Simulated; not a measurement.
The cost of calculations on C4H7FSi

C4H7FSi (SMILES FC([SiH3])=C1CC1) has 13 atoms, and is taken here as neutral and with spin multiplicity 1. A run at the CCSD(T)/def2-TZVPP level (295 basis functions) took 8.3 min, on 4 threads of an Intel Xeon Platinum 8259CL (Cascade Lake). Every run below took under ten minutes.

Neighbour distances include: Si–C 1.87 Å, C–F 1.36 Å, C–C 1.31 to 1.52 Å, Si–H 1.48 to 1.49 Å. Single points, computed with an electronic-structure code. Hardware for each run: 4 threads of an Intel Xeon Platinum 8259CL (Cascade Lake).

Method     Basis                       Energy (hartree)  Correlation energy (hartree)  HOMO–LUMO gap (eV)  Dipole (D)  Wall time  Notes
LDA        def2-TZVPP (295 functions)  −542.74468        –                             4.83                –           1.8 s
revPBE-D4  def2-TZVPP (295 functions)  −545.89738        –                             4.86                –           2.6 s
B97M-V     def2-TZVPP (295 functions)  −545.90080        –                             5.32                –           9.5 s
r²SCAN-D4  def2-TZVPP (295 functions)  −545.84252        –                             5.27                1.93        5.5 s      also forces
HSE06-D4   def2-TZVPP (295 functions)  −545.58237        –                             6.21                –           4.5 s
PBE0-D4    def2-TZVPP (295 functions)  −545.60302        –                             6.98                –           3.9 s
ωB97X-V    def2-TZVPP (295 functions)  −545.88092        –                             11.44               –           9.0 s
B2PLYP     def2-TZVPP (295 functions)  −545.68214        –                             –                   –           7.5 s      10 frozen orbitals
MP2        def2-QZVPP (565 functions)  −545.05859        −1.09075                      –                   –           32 s       10 frozen orbitals
RPA@PBE    def2-TZVPP (295 functions)  −545.54886        −1.67131                      –                   –           7.0 s      10 frozen orbitals
CCSD(T)    def2-TZVPP (295 functions)  −545.05551        −1.10770                      –                   –           8.3 min    10 frozen orbitals

On like hardware and at like settings, B2PLYP/def2-TZVPP took about 4.3 times as long as LDA/def2-TZVPP, RPA@PBE/def2-TZVPP about 4.0 times and CCSD(T)/def2-TZVPP about 280 times. No ratio to LDA/def2-TZVPP is drawn for r²SCAN-D4/def2-TZVPP or MP2/def2-QZVPP, since the runs differ in settings.

The CCSD(T)/def2-TZVPP run was launched with:
    dft run in.yaml --threads 4 --pin off --events-out ev --progress --plain --max-ram 10444MiB

Each time is the wall time of a single run on a host shared with other jobs, which makes it rough. The times of the program are those of a development build of December 2026. Unless noted, its times include a search for a lower state from other starts. Results belong to these settings; their convergence is not shown here.
